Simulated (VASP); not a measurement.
# The cost of calculations on Si4As7

The system is a supercell of composition Si4As7. A run at the r²SCAN level (11 atoms, 3×3×3 shifted k mesh) needed 7.0 min in VASP, with 1 MPI rank on an Intel Xeon Platinum 8481C (Sapphire Rapids). Every run below took under ten minutes.

Cell: 11 atoms, edges of 6.031 Å, angles of 90°, 19.94 Å³ per atom. Single point with forces and stress, computed with VASP 6.6.1. Settings: plane waves to 520 eV with PAW (As, Si); a 2×2×2 k mesh; no spin polarisation. PBE took 2.4 min with 1 MPI rank on an AMD EPYC 7571. Result: no gap, pressure 0.1 GPa, largest force 0.044 eV/Å.

Another structure of this composition: 11 atoms, edges of 6.048, 5.967 and 6.010 Å, angles of 89.3°, 90.2° and 89.7°, 19.72 Å³ per atom. Single point with forces, stress and fields on a grid, run with VASP 6.6.1. Settings: plane waves to 440 eV with PAW (As, Si); a 3×3×3 shifted k mesh; no spin polarisation. r²SCAN took 7.0 min with 1 MPI rank on an Intel Xeon Platinum 8481C (Sapphire Rapids). Result: no gap, pressure 1.4 GPa, largest force 2.288 eV/Å.

The forces show that the atoms are well away from equilibrium. The time of r²SCAN includes a first step with PBE, which took 1.7 min.

Each step of the r²SCAN run was launched with `mpirun -np 1 vasp_std > vasp.out`.

Times are wall-clock times, each measured once on a host shared with other jobs, which makes it rough. The 2×2×2 mesh is coarse, and a denser one would cost more. Results belong to these settings; their convergence is not shown here.
